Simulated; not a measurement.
# What PBEsol and HSE06 cost for Li63GaO32

The system is a supercell of composition Li63GaO32 with a charge of +1 per cell. A run at the HSE06 level (96 atoms, 1×1×1 shifted k mesh) finished in 22 s, on one NVIDIA GB200 GPU and 8 threads of an Arm Neoverse V2. Every run below took under a minute.

Cell: 96 atoms, edges of 9.160 Å, angles of 90°, 8.01 Å³ per atom. Single point with forces, populations and analysis of states, run with an electronic-structure code. Settings: plane waves to 420 eV with PAW; a 1×1×1 shifted k mesh; spin-polarised; symmetry off. HSE06 took 22 s on one NVIDIA GB200 GPU and 8 threads of an Arm Neoverse V2. Result: gap 1.56 eV, largest force 0.075 eV/Å, net moment 1.00 μB.

Starting cell: 96 atoms, edges of 9.160 Å, angles of 90°, 8.01 Å³ per atom. Its atoms' positions may differ from those above. Relaxation of the atoms, computed with an electronic-structure code. Further output: populations. Settings: plane waves to 420 eV with PAW; a 1×1×1 shifted k mesh; spin-polarised; symmetry off. PBEsol took 5.7 s on one NVIDIA GB200 GPU and 8 threads of an Arm Neoverse V2. Result: gap 0.45 eV, net moment 1.00 μB.

The HSE06 run was launched with `dft run in.yaml --threads 8 --pin off --max-ram 118750MiB --runs-dir r --events-out ev --progress --plain --backend cuda --devices 0, --max-vram 170GiB`.

Times are wall-clock times, each measured once on a host shared with other jobs, which makes it rough. Other jobs may have used the GPU too. The program was a development build of December 2026, and later builds may differ in speed. With spin, its times can include a search for a lower state. Gaps lie between the cell's highest filled and lowest empty level on the k mesh. The results hold for the settings shown, and need not be converged.
